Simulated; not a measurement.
# CaMn2As2 at 3 levels of theory: results, times and hardware

The system is a crystal of composition CaMn2As2. A relaxation of cell and atoms at the r²SCAN level (5 atoms, 6×6×4 k mesh) took 57 s, on 8 threads of an Arm Neoverse V1. Every run below took under five minutes.

Starting cell: 5 atoms, space group P-3m1, edges of 4.000, 4.000 and 6.996 Å, angles of 90°, 90° and 120°, 19.39 Å³ per atom. Relaxations of cell and atoms, computed with an electronic-structure code. Settings: spin-polarised.

| Method | Basis | k mesh | Relaxed volume (Å³/atom) | Gap (eV) | Net moment (μB) | Wall time | Hardware | Notes |
| --- | --- | --- | --- | --- | --- | --- | --- | --- |
| RPBE-D3(BJ) | PAW, 420 eV | 8×8×4 | 15.58 | none | 3.88 | 72 s | 2 threads, Intel Xeon Platinum 8175M (Skylake) |  |
| revPBE-D3(BJ) | PAW, 420 eV | 8×8×4 | 18.10 | none | 4.76 | 47 s | 2 threads, Intel Xeon Platinum 8175M (Skylake) |  |
| r²SCAN | PAW, 500 eV | 6×6×4 | 21.52 | 0.39 | 0.00 | 57 s | 8 threads, Arm Neoverse V1 | also populations |

No ratio to RPBE-D3(BJ) is drawn for r²SCAN, since the runs differ in hardware and settings.

The r²SCAN run was launched with `dft run input.yaml --threads 8 --pin off --max-ram 20480MiB --backend cpu --events-out ev --progress --plain --runs-dir out`.

Each time is the wall time of a single run on a host shared with other jobs, which makes it rough. The program was a development build of December 2026, and later builds may differ in speed. With spin, its times can include a search for a lower state. Gaps are read on the k mesh, which can miss the band edges. Some runs may not have reached the lowest state. The results hold for the settings shown, and need not be converged.
